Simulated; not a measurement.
# What PBE and CCSD(T) cost for LiBSiH4O

LiBSiH4O has 8 atoms, and is taken here as neutral and with spin multiplicity 1. A run at the CCSD(T)/def2-TZVPP level (179 basis functions) took 37 s, on 2 threads of an Arm Neoverse V2.

Neighbour distances: B–O 1.21 Å, Li–B 2.11 Å, Si–H 1.48 to 1.50 Å. No bond of normal length joins LiBO and SiH4, which come within 2.90 Å. Single points, run with an electronic-structure code. Settings: def2-TZVPP (179 functions). Each one ran with 2 threads of an Arm Neoverse V2.

| Method | Energy (hartree) | Correlation energy (hartree) | HOMO–LUMO gap (eV) | Wall time | Notes |
| --- | --- | --- | --- | --- | --- |
| PBE-D4 | −399.26008 | – | – | 1.9 s |  |
| r²SCAN-D4 | −399.47217 | – | – | 3.7 s |  |
| B3LYP-D4 | −399.61235 | – | – | 2.7 s |  |
| PBE0-D4 | −399.29773 | – | 5.66 | 2.5 s |  |
| ωB97M-V | −399.49244 | – | – | 9.0 s |  |
| CCSD(T) | −398.90447 | −0.56444 | – | 37 s | 7 frozen orbitals |

At the same numerical settings on the same kind of machine, r²SCAN-D4 took about 2.0 times as long as PBE-D4, ωB97M-V about 4.7 times and CCSD(T) about 19 times.

The CCSD(T) run was launched with `dft run in.yaml --threads 2 --pin off --events-out ev --progress --plain --max-ram 4352MiB`.

Each time is the wall time of a single run on a shared host, where other jobs can slow it. The program was a development build of December 2026, and later builds may differ in speed. Unless noted, its times include a search for a lower state from other starts. The results hold for the settings shown, and need not be converged.
